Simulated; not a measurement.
# Ti35CrO72: results and run times by method

The system is a supercell of composition Ti35CrO72. A run at the HSE06 level (108 atoms, 1×1×1 shifted k mesh) took 81 s, on one NVIDIA GB200 GPU and 8 threads of an Arm Neoverse V2. Every run below took under five minutes.

Cell: 108 atoms, edges of 11.311, 11.311 and 9.548 Å, angles of 90°, 11.31 Å³ per atom. Single point with forces, populations and analysis of states, computed with an electronic-structure code. Settings: plane waves to 420 eV with PAW; a 1×1×1 shifted k mesh; no spin polarisation; symmetry off. HSE06 took 81 s on one NVIDIA GB200 GPU and 8 threads of an Arm Neoverse V2. Result: gap 2.52 eV, largest force 0.608 eV/Å.

The forces show that the atoms are well away from equilibrium.

Starting cell: 108 atoms, edges of 11.311, 11.311 and 9.548 Å, angles of 90°, 11.31 Å³ per atom. Its atoms' positions may differ from those above. Relaxation of the atoms, computed with an electronic-structure code. Further output: populations. Settings: plane waves to 420 eV with PAW; a 1×1×1 shifted k mesh; spin-polarised; symmetry off. PBEsol took 16 s on one NVIDIA GB200 GPU and 8 threads of an Arm Neoverse V2. Result: gap 0.41 eV, net moment 2.00 μB.

The HSE06 run was launched with `dft run in.yaml --threads 8 --pin off --max-ram 118750MiB --runs-dir r --events-out ev --progress --plain --backend cuda --devices 0, --max-vram 170GiB`.

Each time is the wall time of a single run on a host shared with other jobs, which makes it rough. Other jobs may have used the GPU too. The program was a development build of December 2026, and later builds may differ in speed. With spin, its times can include a search for a lower state. Gaps lie between the cell's highest filled and lowest empty level on the k mesh. The results hold for the settings shown, and need not be converged.
